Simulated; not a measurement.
# Timings for WGa31P32: PBEsol and HSE06

The system is a supercell of composition WGa31P32 with a charge of −1 per cell. A run at the HSE06 level (64 atoms, 1×1×1 shifted k mesh) finished in 38 s, on one NVIDIA GB300 GPU and 8 threads of an Arm Neoverse V2. Every run below took under a minute.

Cell: 64 atoms, edges of 10.877 Å, angles of 90°, 20.11 Å³ per atom. Single point with forces, populations and analysis of states, computed with an electronic-structure code. Settings: plane waves to 420 eV with PAW; a 1×1×1 shifted k mesh; no spin polarisation; symmetry off. HSE06 took 38 s on one NVIDIA GB300 GPU and 8 threads of an Arm Neoverse V2. Result: gap 1.27 eV, largest force 0.317 eV/Å.

Starting cell: 64 atoms, edges of 10.877 Å, angles of 90°, 20.11 Å³ per atom. Its atoms' positions may differ from those above. Relaxation of the atoms, run with an electronic-structure code. Further output: populations. Settings: plane waves to 420 eV with PAW; a 1×1×1 shifted k mesh; no spin polarisation; symmetry off. PBEsol took 5.9 s on one NVIDIA GB300 GPU and 8 threads of an Arm Neoverse V2. Result: gap 0.57 eV.

The HSE06 run was launched with `dft run in.yaml --threads 8 --pin off --max-ram 118750MiB --runs-dir r --events-out ev --progress --plain --backend cuda --devices 0,`.

Times are wall-clock times, each measured once on a shared host, where other jobs can slow it. Other jobs may have used the GPU too. The program was a development build of December 2026, and later builds may differ in speed. Gaps lie between the cell's highest filled and lowest empty level on the k mesh. Results belong to these settings; their convergence is not shown here.
